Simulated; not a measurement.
# The cost of calculations on C10H30Ge4

C10H30Ge4 has 44 atoms, and is taken here with a charge of −1 and with spin multiplicity 2. A run at the PBE0-D4/def2-TZVP level (682 basis functions) finished in 17 s, on one NVIDIA H100 GPU and 2 threads of an AMD EPYC 7R13 (Zen 3). Every run below took under a minute.

Neighbour distances: Ge–Ge 2.45 Å, Ge–C 1.98 to 1.99 Å, C–H 1.11 Å. Single points, run with an electronic-structure code. Settings: def2-TZVP (682 functions); unrestricted; no search from other starts; density fitting. Each run used one NVIDIA H100 GPU and 2 threads of an AMD EPYC 7R13 (Zen 3).

| Method | Energy (hartree) | Wall time | Notes |
| --- | --- | --- | --- |
| PBE-D4 | −8705.56151 | 17 s | started from an earlier run |
| PBE0-D4 | −8705.85288 | 17 s |  |
| ωB97M-V | −8706.61759 | 27 s | started from an earlier run |

No ratio to PBE-D4 is drawn for PBE0-D4 or ωB97M-V, because of different settings or a start from an earlier run. The highest filled level lies above zero in at least one run, where the extra charge is then held only by the finite basis.

The PBE0-D4 run was launched with `dft run in.yaml --threads 2 --pin off --events-out ev --progress --plain --max-ram 32768MiB --backend cuda --devices 0, --max-vram 18GiB`.

Each time is the wall time of a single run on a host shared with other jobs, which makes it rough. Other jobs may have used the GPU too. The program was a development build of December 2026, and later builds may differ in speed. The results hold for the settings shown, and need not be converged.
